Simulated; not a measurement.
What BLYP and CCSD(T) cost for C2H9FNOScSi

C2H9FNOScSi has 16 atoms, and is taken here as neutral and with spin multiplicity 1. A run at the CCSD(T)/def2-TZVPP level (387 basis functions) needed 25 s, on one NVIDIA H100 GPU and 2 threads of an AMD EPYC 7R13 (Zen 3). Every run below took under a minute.

Neighbour distances include: Sc–F 1.86 Å, Sc–O 1.90 Å, Sc–N 1.97 Å, Sc–C 3.02 Å. Single points, computed with an electronic-structure code. Each one ran with one NVIDIA H100 GPU and 2 threads of an AMD EPYC 7R13 (Zen 3).

Method     Basis                       Energy (hartree)  Correlation energy (hartree)  HOMO–LUMO gap (eV)  Dipole (D)  Wall time  Notes
BLYP-D4    def2-TZVPP (387 functions)  −1361.96924       –                             2.52                –           4.2 s
revPBE-D4  def2-TZVPP (387 functions)  −1361.77840       –                             2.70                –           3.6 s
B97M-V     def2-TZVPP (387 functions)  −1361.67416       –                             3.03                –           7.5 s
r²SCAN-D4  def2-TZVPP (387 functions)  −1361.79633       –                             3.16                2.09        8.0 s      also forces
HSE06-D4   def2-TZVPP (387 functions)  −1361.33121       –                             3.93                –           3.1 s
PBE0-D4    def2-TZVPP (387 functions)  −1361.36238       –                             4.70                –           5.5 s
ωB97X-V    def2-TZVPP (387 functions)  −1361.75564       –                             8.87                –           7.0 s
PBE-QIDH   def2-TZVPP (387 functions)  −1361.12221       –                             –                   –           3.7 s      15 frozen orbitals
MP2        def2-QZVPP (718 functions)  −1360.44783       −1.61209                      –                   –           8.0 s      15 frozen orbitals
RPA@PBE    def2-TZVPP (387 functions)  −1361.06459       −2.39288                      –                   –           8.5 s      15 frozen orbitals
CCSD(T)    def2-TZVPP (387 functions)  −1360.39025       −1.59250                      –                   –           25 s       15 frozen orbitals

No ratio to BLYP-D4/def2-TZVPP is drawn for the higher levels, because of different settings or a GPU on a shared host.

The CCSD(T)/def2-TZVPP run was launched with:
    dft run in.yaml --threads 2 --pin off --events-out ev --progress --plain --max-ram 22528MiB --backend cuda --devices 0, --max-vram 18GiB

Each time is the wall time of a single run on a shared host, where other jobs can slow it. Other jobs may have used the GPU too. The program was a development build of December 2026, and later builds may differ in speed. Unless noted, its times include a search for a lower state from other starts. Results belong to these settings; their convergence is not shown here.
